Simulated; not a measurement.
# How long does CCSD(T) take for C6H3ClHf?

C6H3ClHf has 11 atoms, and is taken here as neutral and with spin multiplicity 3, which need not be its ground state. A run at the CCSD(T)/def2-SVP level (149 basis functions) finished in 7.5 min, on 2 threads of an Arm Neoverse V1.

Neighbour distances: Hf–Cl 2.36 Å, Hf–C 2.15 to 2.19 Å, C–C 1.23 to 1.63 Å, C–H 1.08 Å. Single points, run with an electronic-structure code. Settings: unrestricted; core potential. Each one ran with 2 threads of an Arm Neoverse V1.
- MP2 (def2-TZVPP, 326 functions; 11 frozen orbitals): 2.6 min; energy −737.21408 hartree, correlation energy −1.35364 hartree
- CCSD(T) (def2-SVP, 149 functions; 11 frozen orbitals): 7.5 min; energy −736.59377 hartree, correlation energy −1.16724 hartree

No cost ratio is given, since the runs differ in settings. ⟨S²⟩ of the unrestricted determinant reaches 2.40, against 2.00 for a pure spin state.

The CCSD(T)/def2-SVP run was launched with `dft run input.yaml --threads 2 --pin off --max-ram 6090MiB --events-out events.jsonl --progress --plain --runs-dir runs`.

Each time is the wall time of a single run on a host shared with other jobs, which makes it rough. The program was a development build of December 2026, and later builds may differ in speed. Unless noted, its times include a search for a lower state from other starts. The results hold for the settings shown, and need not be converged.
